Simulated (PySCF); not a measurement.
# C16H12N2O2 at 3 levels of theory: results, times and hardware

C16H12N2O2 (SMILES CC(O)c1cc2nccc3c4ccccc4n(c1=O)c23) has 32 atoms, and is taken here as neutral and with spin multiplicity 1. An NMR calculation at the B3LYP/pcSseg-1 level (400 basis functions) took 11 min in PySCF, on 1 thread of an AMD EPYC 9R14 (Zen 4).

Neighbour distances include: C–O 1.22 to 1.40 Å, C–N 1.32 to 1.40 Å, C–C 1.35 to 1.54 Å, O–H 0.97 Å. NMR calculations, computed with PySCF 2.14.0 (with in-house routines). Settings: pcSseg-1 (400 functions); density fitting. Each one ran with 1 thread of an AMD EPYC 9R14 (Zen 4).

| Method | Mean C shielding (ppm) | Mean H shielding (ppm) | HOMO–LUMO gap (eV) | Wall time |
| --- | --- | --- | --- | --- |
| PBE | 56.8 | 25.59 | 2.66 | 15 min |
| B3LYP | 53.3 | 25.76 | 4.06 | 11 min |
| PBE0 | 59.2 | 25.56 | 4.39 | 7.4 min |

No ratio to PBE is drawn for B3LYP or PBE0, because of possibly different loads on the hosts. A busy host probably lengthened the runs of PBE, B3LYP and PBE0.

Each time is the wall time of a single run on a host shared with other jobs, which makes it rough. Results belong to these settings; their convergence is not shown here.
